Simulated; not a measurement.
# P3 at 11 levels of theory: results, times and hardware

P3 has 3 atoms, and is taken here as neutral and with spin multiplicity 6, which need not be its ground state. A run at the CCSDT(Q)/cc-pVDZ level (54 basis functions) needed 53 s, on 1 thread of an Arm Neoverse V1. Every run below took under a minute.

Neighbour distances: P–P 2.06 Å. Single points, run with an electronic-structure code. Settings: unrestricted.

| Method | Basis | Energy (hartree) | Correlation energy (hartree) | Wall time | Hardware | Notes |
| --- | --- | --- | --- | --- | --- | --- |
| PBE | cc-pVDZ (54 functions) | −1023.40608 | – | 6.0 s | 1 thread, Arm Neoverse V1 |  |
| revPBE | cc-pVDZ (54 functions) | −1023.68746 | – | 6.5 s | 1 thread, Arm Neoverse V1 |  |
| r²SCAN | cc-pVDZ (54 functions) | −1023.80519 | – | 16 s | 1 thread, Arm Neoverse V1 |  |
| HF | cc-pVDZ (54 functions) | −1022.11615 | – | 2.4 s | 1 thread, Arm Neoverse V1 |  |
| B3LYP | cc-pVDZ (54 functions) | −1023.92321 | – | 2.8 s | 1 thread, Arm Neoverse V1 |  |
| HSE06 | cc-pVDZ (54 functions) | −1023.47678 | – | 6.0 s | 1 thread, Arm Neoverse V1 |  |
| PBE0 | cc-pVDZ (54 functions) | −1023.49701 | – | 3.0 s | 1 thread, Arm Neoverse V1 |  |
| B2PLYP | cc-pVDZ (54 functions) | −1023.48160 | – | 4.6 s | 1 thread, Arm Neoverse V1 | 15 frozen orbitals |
| RPA@PBE | cc-pVDZ (54 functions) | −1022.54383 | −0.45785 | 12 s | 1 thread, Arm Neoverse V1 | 15 frozen orbitals |
| CCSD(T) | cc-pVDZ (54 functions) | −1022.41022 | −0.29407 | 10 s | 1 thread, Arm Neoverse V1 | 15 frozen orbitals |
| CCSD(T) | def2-TZVPP (126 functions) | −1022.52272 | −0.38281 | 19 s | 1 × NVIDIA H100 + 2 threads, AMD EPYC 7R13 (Zen 3) | 15 frozen orbitals |
| CCSDT(Q) | cc-pVDZ (54 functions) | −1022.41272 | −0.29657 | 53 s | 1 thread, Arm Neoverse V1 | 15 frozen orbitals |

No ratio to PBE/cc-pVDZ is drawn for the higher levels, because of different hardware or settings or searches for a lower state. CCSDT(Q)/cc-pVDZ lies 2.50 millihartree below CCSD(T)/cc-pVDZ.

The CCSDT(Q)/cc-pVDZ run was launched with `dft run in.yaml --threads 1 --pin off --events-out ev --progress --plain --max-ram 2393MiB`.

Each time is the wall time of a single run on a shared host, where other jobs can slow it. Other jobs may have used the GPU too. The times of the program are those of a development build of December 2026. Unless noted, its times include a search for a lower state from other starts. Results belong to these settings; their convergence is not shown here.
